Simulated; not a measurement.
# ZnSnAs2 at 4 levels of theory: results, times and hardware

The system is a crystal of composition ZnSnAs2. A run at the HSE06 level (8 atoms, 4×4×2 k mesh) needed 63 s, on one NVIDIA H100 GPU and 2 threads of an AMD EPYC 7R13 (Zen 3). Every run below took under ten minutes.

Cell: 8 atoms, space group P-4m2, edges of 4.211, 4.211 and 11.628 Å, angles of 90°, 25.77 Å³ per atom. Single points with forces, stress and bands on a path, run with an electronic-structure code. Settings: no spin polarisation.
- PBE (plane waves to 420 eV with PAW; 6×6×2 mesh): 26 s on 2 threads of an AMD EPYC 7R13 (Zen 3); no gap, pressure 2.2 GPa, largest force 0.174 eV/Å
- r²SCAN (plane waves to 500 eV with PAW; 6×6×2 mesh; also fields on a grid): 24 s on 2 threads of an AMD EPYC 7R13 (Zen 3); no gap, pressure 0.0 GPa, largest force 0.001 eV/Å
- HSE06 (plane waves to 420 eV with PAW; 4×4×2 mesh): 63 s on one NVIDIA H100 GPU and 2 threads of an AMD EPYC 7R13 (Zen 3); no gap, pressure 0.5 GPa, largest force 0.289 eV/Å

No ratio to PBE is drawn for r²SCAN or HSE06, since the runs differ in hardware or settings.

Starting cell: 4 atoms, space group P-4m2, edges of 4.222, 4.222 and 5.893 Å, angles of 90°, 26.26 Å³ per atom. Relaxations of cell and atoms, computed with an electronic-structure code. Settings: a 6×6×4 k mesh; no spin polarisation. Each run used 2 threads of an Arm Neoverse V1.
- LDA (plane waves to 420 eV with PAW): 27 s; relaxed volume 24.28 Å³/atom, no gap
- r²SCAN (plane waves to 500 eV with PAW): 54 s; relaxed volume 25.27 Å³/atom, gap 0.12 eV

No ratio is drawn from the two times, since the runs differ in settings.

Starting cell: 4 atoms, space group P-4m2, edges of 4.166, 4.166 and 5.824 Å, angles of 90°, 25.27 Å³ per atom. Relaxation of cell and atoms, computed with an electronic-structure code. Settings: plane waves to 420 eV with PAW; a 4×4×4 k mesh; no spin polarisation. HSE06 took 5.0 min on 2 threads of an Arm Neoverse V1. Result: relaxed volume 25.49 Å³/atom, gap 0.47 eV.

The HSE06 (relaxation) run was launched with `dft run input.yaml --threads 2 --pin off --max-ram 2211MiB --backend cpu --events-out ev --progress --plain --runs-dir out`.

Times are wall-clock times, each measured once on a host shared with other jobs, which makes it rough. Other jobs may have used the GPU too. The times of the program are those of a development build of December 2026. Gaps are read on the k mesh, which can miss the band edges. Results belong to these settings; their convergence is not shown here.
